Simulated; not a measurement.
Timings for CuSi24: r²SCAN and HSE06

The system is a supercell of composition CuSi24 with a charge of +1 per cell. A run at the HSE06 level (25 atoms, 1×1×1 shifted k mesh) finished in 6.0 s, on one NVIDIA H100 GPU and 4 threads of an AMD EPYC 7R13 (Zen 3).

Cell: 25 atoms, edges of 7.683, 7.683 and 11.525 Å, angles of 60°, 19.24 Å³ per atom. Single points with forces, populations and analysis of states, computed with an electronic-structure code. Settings: a 1×1×1 shifted k mesh; no spin polarisation; symmetry off.

Method  Basis        Gap (eV)  Largest force (eV/Å)  Wall time  Hardware
r²SCAN  PAW, 500 eV  1.07      0.123                 11 s       4 threads, AMD EPYC 7R13 (Zen 3)
HSE06   PAW, 420 eV  –         0.213                 6.0 s      1 × NVIDIA H100 + 4 threads, AMD EPYC 7R13 (Zen 3)

No cost ratio is given, since the runs differ in hardware and settings. At one k point in this cell, the results of HSE06 may be off.

The HSE06 run was launched with:
    dft run in.yaml --threads 4 --pin off --max-ram 42750MiB --runs-dir r --events-out ev --progress --plain --backend cuda --devices 0, --max-vram 37GiB

Times are wall-clock times, each measured once on a shared host, where other jobs can slow it. Other jobs may have used the GPU too. The program was a development build of December 2026, and later builds may differ in speed. Gaps lie between the cell's highest filled and lowest empty level on the k mesh. The 1×1×1 mesh is coarse, and a denser one would cost more. Results belong to these settings; their convergence is not shown here.
